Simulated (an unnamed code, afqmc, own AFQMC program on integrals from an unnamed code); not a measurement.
# Timings for Ge2H3: PBE, CCSDT(Q) and more

Ge2H3 has 5 atoms, and is taken here with a charge of +1 and with spin multiplicity 3, which need not be its ground state. A run at the CCSDT(Q)/cc-pVTZ level (128 basis functions) finished in 26 s in the unnamed code, on one NVIDIA H100 GPU and 2 threads of an AMD EPYC 7R13 (Zen 3).

Neighbour distances: Ge–Ge 2.49 Å, Ge–H 1.54 to 1.55 Å. Single points, computed with the unnamed code. Settings: unrestricted.

| Method | Basis | Energy (hartree) | Correlation energy (hartree) | Wall time | Hardware | Notes |
| --- | --- | --- | --- | --- | --- | --- |
| PBE | cc-pVTZ (128 functions) | −4154.86742 | – | 7.5 s | 1 × NVIDIA H100 + 2 threads, AMD EPYC 7R13 (Zen 3) |  |
| r²SCAN | cc-pVTZ (128 functions) | −4155.47883 | – | 7.0 s | 1 × NVIDIA H100 + 2 threads, AMD EPYC 7R13 (Zen 3) |  |
| HF | cc-pVTZ (128 functions) | −4152.22920 | – | 16 s | 1 thread, AMD EPYC 7R13 (Zen 3) |  |
| B3LYP | cc-pVTZ (128 functions) | −4155.60084 | – | 6.5 s | 1 × NVIDIA H100 + 2 threads, AMD EPYC 7R13 (Zen 3) |  |
| PBE0 | cc-pVTZ (128 functions) | −4154.97692 | – | 3.3 s | 1 × NVIDIA H100 + 2 threads, AMD EPYC 7R13 (Zen 3) |  |
| ωB97M-V | cc-pVTZ (128 functions) | −4155.26305 | – | 13 s | 1 × NVIDIA H100 + 2 threads, AMD EPYC 7R13 (Zen 3) |  |
| B2PLYP | cc-pVTZ (128 functions) | −4154.67498 | – | 10 s | 1 × NVIDIA H100 + 2 threads, AMD EPYC 7R13 (Zen 3) | 28 frozen orbitals |
| MP2 | STO-3G (39 functions) | −4105.04179 | −0.04651 | 1.8 s | 1 thread, Arm Neoverse V1 | 28 frozen orbitals; also forces |
| RPA@PBE | cc-pVTZ (128 functions) | −4152.55207 | −0.37256 | 19 s | 1 × NVIDIA H100 + 2 threads, AMD EPYC 7R13 (Zen 3) | 28 frozen orbitals |
| CCSD(T) | cc-pVTZ (128 functions) | −4152.43560 | −0.20640 | 9.5 s | 1 × NVIDIA H100 + 2 threads, AMD EPYC 7R13 (Zen 3) | 28 frozen orbitals |
| CCSD(T) | def2-QZVPP (268 functions) | −4152.45058 | −0.21553 | 78 s | 1 × NVIDIA H100 + 1 thread, AMD EPYC 7R13 (Zen 3) | 28 frozen orbitals |
| CCSDT(Q) | cc-pVTZ (128 functions) | −4152.43714 | −0.20795 | 26 s | 1 × NVIDIA H100 + 2 threads, AMD EPYC 7R13 (Zen 3) | 28 frozen orbitals |

No ratio to PBE/cc-pVTZ is drawn for the higher levels, because of different hardware or settings or searches for a lower state. CCSDT(Q)/cc-pVTZ lies 1.54 millihartree below CCSD(T)/cc-pVTZ.

The geometry is the same as above. Single point, run with afqmc (an in-house AFQMC program). Settings: cc-pVQZ (226 functions); unrestricted; 10 correlated electrons; integrals made beforehand. AFQMC/CISD (phaseless, with the CISD trial state; statistical error 0.19 millihartree) result: energy −4152.45217 hartree.

The CCSDT(Q)/cc-pVTZ run was launched with `dft run in.yaml --threads 2 --pin off --events-out ev --progress --plain --max-ram 24576MiB --backend cuda --devices 0, --max-vram 18GiB`.

Times are wall-clock times, each measured once on a host shared with other jobs, which makes it rough. Other jobs may have used the GPU too. The unnamed code was a development build of December 2026, and later builds may differ in speed. Unless noted, its times include a search for a lower state from other starts. Results belong to these settings; their convergence is not shown here.
